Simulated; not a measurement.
# Sm2InGe2 at 3 levels of theory: results, times and hardware

The system is a crystal of composition Sm2InGe2. A run at the r²SCAN level (10 atoms, 4×4×4 k mesh) finished in 7.8 min, on 4 threads of an Intel Xeon at 2.5 GHz (Skylake/Cascade Lake). Every run below took under ten minutes.

Cell: 10 atoms, space group P4/mbm, edges of 7.497, 7.497 and 4.262 Å, angles of 90°, 23.96 Å³ per atom. Single points with forces and stress, run with an electronic-structure code. Settings: a 4×4×4 k mesh. Each run used 4 threads of an Intel Xeon at 2.5 GHz (Skylake/Cascade Lake).

| Method | Basis | Gap (eV) | Pressure (GPa) | Largest force (eV/Å) | Net moment (μB) | Wall time | Notes |
| --- | --- | --- | --- | --- | --- | --- | --- |
| PBE+U | PAW, 420 eV | none | 5.4 | 0.409 | – | 93 s | U = 6 eV on Sm; no spin polarisation |
| PBEsol+U | PAW, 420 eV | none | 3.4 | – | 24.26 | 2.4 min | U = 6 eV on Sm; spin-polarised; also populations |
| r²SCAN | PAW, 500 eV | none | 2.4 | – | 22.30 | 7.8 min | spin-polarised; also populations |

No ratio to PBE+U is drawn for r²SCAN, since the runs differ in settings.

The r²SCAN run was launched with `dft run input.yaml --threads 4 --pin off --max-ram 10240MiB --backend cpu --events-out ev --progress --plain --runs-dir out`.

Each time is the wall time of a single run on a shared host, where other jobs can slow it. The program was a development build of December 2026, and later builds may differ in speed. Some runs may not have reached the lowest state. The results hold for the settings shown, and need not be converged.
